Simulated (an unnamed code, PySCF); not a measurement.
# How long does CCSD(T) take for C3H7NO?

C3H7NO (SMILES CNC(C)=O) has 12 atoms, and is taken here as neutral and with spin multiplicity 1. A run at the CCSD(T)/def2-TZVPP level (253 basis functions) took 2.5 min in the unnamed code, on 4 threads of an Arm Neoverse V1.

Neighbour distances include: C–O 1.22 Å, C–N 1.36 to 1.44 Å, C–C 1.51 Å, N–H 1.00 Å. Single points, computed with the unnamed code. Hardware for each run: 4 threads of an Arm Neoverse V1.

| Method | Basis | Energy (hartree) | Correlation energy (hartree) | HOMO–LUMO gap (eV) | Dipole (D) | Wall time | Notes |
| --- | --- | --- | --- | --- | --- | --- | --- |
| PBE-D4 | def2-TZVPP (253 functions) | −248.32966 | – | 5.43 | 3.66 | 2.2 s | also forces |
| r²SCAN-D4 | def2-TZVPP (253 functions) | −248.48858 | – | 6.03 | 3.75 | 4.1 s | also forces |
| B3LYP-D4 | def2-TZVPP (253 functions) | −248.64601 | – | 7.48 | 3.79 | 3.8 s | also forces |
| PBE0-D4 | def2-TZVPP (253 functions) | −248.34499 | – | 8.10 | – | 2.4 s |  |
| ωB97X-V | def2-TZVPP (253 functions) | −248.54908 | – | 12.44 | – | 6.5 s |  |
| B2PLYP | def2-TZVPP (253 functions) | −248.42421 | – | – | – | 4.7 s | 5 frozen orbitals |
| MP2 | def2-QZVPP (495 functions) | −248.13379 | −1.01266 | – | – | 21 s | 5 frozen orbitals |
| CCSD(T) | def2-TZVPP (253 functions) | −248.12878 | −1.01928 | – | – | 2.5 min | 5 frozen orbitals |

On like hardware and at like settings, r²SCAN-D4/def2-TZVPP took about 1.8 times as long as PBE-D4/def2-TZVPP, and B3LYP-D4/def2-TZVPP about 1.7 times. No ratio to PBE-D4/def2-TZVPP is drawn for the other higher levels, since the runs differ in settings.

Another geometry was used too. Neighbour distances include: C–O 1.22 Å, C–N 1.36 to 1.44 Å, C–C 1.51 Å, N–H 1.01 Å. NMR calculations, computed with PySCF 2.14.0 (with in-house routines). Settings: pcSseg-2 (278 functions); density fitting. Each one ran with 1 thread of an AMD EPYC 9R45 (Zen 5).

| Method | Mean C shielding (ppm) | Mean H shielding (ppm) | HOMO–LUMO gap (eV) |
| --- | --- | --- | --- |
| PBE | 106.9 | 28.49 | 5.26 |
| PBE0 | 109.8 | 28.60 | 7.61 |

The CCSD(T)/def2-TZVPP run was launched with `dft run in.yaml --threads 4 --pin off --events-out ev --progress --plain --max-ram 10444MiB`.

Each time is the wall time of a single run on a shared host, where other jobs can slow it. The unnamed code was a development build of December 2026, and later builds may differ in speed. Unless noted, its times include a search for a lower state from other starts. Results belong to these settings; their convergence is not shown here.
